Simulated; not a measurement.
# CH4FNSi: results and run times by method

CH4FNSi (SMILES C[Si](=N)F) has 8 atoms, and is taken here as neutral and with spin multiplicity 1. A run at the CCSD(T)/def2-TZVP level (154 basis functions) finished in 56 s, on 2 threads of an Intel Xeon at 2.5 GHz (Skylake/Cascade Lake).

Neighbour distances include: Si–F 1.60 Å, Si–N 1.61 Å, Si–C 1.89 Å, N–H 1.01 Å. Single points, computed with an electronic-structure code. Each run used 2 threads of an Intel Xeon at 2.5 GHz (Skylake/Cascade Lake).
- r²SCAN-D4 (def2-SVP, 80 functions; no search from other starts): 1.8 s; energy −484.26910 hartree
- HF (STO-3G, 28 functions): 0.26 s; energy −477.05318 hartree

No ratio is drawn from the two times, since the runs differ in settings.

Another geometry was used too. Neighbour distances include: Si–F 1.62 Å, Si–N 1.58 Å, Si–C 1.85 Å, N–H 1.01 Å. Single point, run with an electronic-structure code. Settings: def2-TZVP (154 functions). CCSD(T) (8 frozen orbitals) took 56 s on 2 threads of an Intel Xeon at 2.5 GHz (Skylake/Cascade Lake). Result: energy −483.94440 hartree, correlation energy −0.78957 hartree.

The CCSD(T)/def2-TZVP run was launched with `dft run input.yaml --threads 2 --pin off --max-ram 4350MiB --events-out events.jsonl --progress --plain --runs-dir runs`.

Each time is the wall time of a single run on a host shared with other jobs, which makes it rough. The program was a development build of December 2026, and later builds may differ in speed. Unless noted, its times include a search for a lower state from other starts. The results hold for the settings shown, and need not be converged.
